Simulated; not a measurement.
# The cost of calculations on C10H24F2N6Zr

C10H24F2N6Zr has 43 atoms, and is taken here with a charge of −1 and with spin multiplicity 2. A run at the PBE0-D4/def2-TZVP level (742 basis functions) finished in 22 s, on one NVIDIA H100 GPU and 2 threads of an AMD EPYC 7R13 (Zen 3). Every run below took under a minute.

Neighbour distances include: Zr–F 1.95 Å, Zr–N 2.25 to 2.26 Å, Zr–C 2.71 Å, C–N 1.35 to 1.45 Å. Single points, run with an electronic-structure code. Settings: def2-TZVP (742 functions); unrestricted; no search from other starts; density fitting; core potential. Each run used one NVIDIA H100 GPU and 2 threads of an AMD EPYC 7R13 (Zen 3).
- LDA (started from an earlier run): 14 s; energy −963.67864 hartree
- PBE-D4 (started from an earlier run): 16 s; energy −970.31149 hartree
- PBE0-D4: 22 s; energy −970.33081 hartree

No ratio to PBE-D4 is drawn for PBE0-D4, since the runs differ in settings. The highest filled level lies above zero in at least one run, where the extra charge is then held only by the finite basis.

The PBE0-D4 run was launched with `dft run in.yaml --threads 2 --pin off --events-out ev --progress --plain --max-ram 32768MiB --backend cuda --devices 0, --max-vram 18GiB`.

Each time is the wall time of a single run on a host shared with other jobs, which makes it rough. Other jobs may have used the GPU too. The times of the program are those of a development build of December 2026. The results hold for the settings shown, and need not be converged.
